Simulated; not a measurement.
# How long does CCSD(T) take for LiSi2H6O?

LiSi2H6O has 10 atoms, and is taken here with a charge of +1 and with spin multiplicity 1. A run at the CCSD(T)/def2-TZVPPD level (260 basis functions) took 88 s, on 4 threads of an Arm Neoverse V1. Every run below took under five minutes.

Neighbour distances: Si–O 1.70 Å, Li–Si 2.84 to 2.85 Å, Li–O 1.64 Å, Si–H 1.48 to 1.49 Å. Single points, run with an electronic-structure code. Settings: def2-TZVPPD (260 functions). Each run used 4 threads of an Arm Neoverse V1.

| Method | Energy (hartree) | Correlation energy (hartree) | HOMO–LUMO gap (eV) | Wall time | Notes |
| --- | --- | --- | --- | --- | --- |
| PBE-D4 | −664.84531 | – | – | 2.5 s |  |
| r²SCAN-D4 | −665.16828 | – | – | 4.7 s |  |
| B3LYP-D4 | −665.33430 | – | – | 3.4 s |  |
| PBE0-D4 | −664.91669 | – | 8.09 | 3.2 s |  |
| ωB97M-V | −665.17839 | – | – | 9.5 s |  |
| CCSD(T) | −664.23227 | −0.58925 | – | 88 s | 11 frozen orbitals |

With matching settings and hardware, r²SCAN-D4 took about 1.9 times as long as PBE-D4, ωB97M-V about 3.9 times and CCSD(T) about 36 times.

The CCSD(T) run was launched with `dft run in.yaml --threads 4 --pin off --events-out ev --progress --plain --max-ram 9574MiB`.

Times are wall-clock times, each measured once on a host shared with other jobs, which makes it rough. The program was a development build of December 2026, and later builds may differ in speed. Unless noted, its times include a search for a lower state from other starts. Results belong to these settings; their convergence is not shown here.
